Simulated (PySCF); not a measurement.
# C6H7F3Ge: results and run times by method

C6H7F3Ge (SMILES FC(F)=[C](F)[GeH]1[CH2]C=C[CH2]1) has 17 atoms, and is taken here as neutral and with spin multiplicity 1. An NMR calculation at the PBE0/pcSseg-1 level (229 basis functions) finished in 38 s in PySCF, on 1 thread of an Arm Neoverse V2. Every run below took under a minute.

Neighbour distances include: Ge–C 1.95 to 1.97 Å, C–F 1.31 to 1.34 Å, C–C 1.33 to 1.50 Å, Ge–H 1.54 Å. NMR calculations, computed with PySCF 2.14.0 (with in-house routines). Settings: pcSseg-1 (229 functions); density fitting. Each one ran with 1 thread of an Arm Neoverse V2.
- PBE0 (continuum solvent, dimethylsulfoxide): 38 s; mean C shielding 79.8 ppm, mean H shielding 27.66 ppm, HOMO–LUMO gap 7.15 eV
- ωB97X-D: 51 s; mean C shielding 80.4 ppm, mean H shielding 27.97 ppm, HOMO–LUMO gap 10.74 eV

No ratio is drawn from the two times, since the runs differ in settings.

Times are wall-clock times, each measured once on a host shared with other jobs, which makes it rough. Results belong to these settings; their convergence is not shown here.
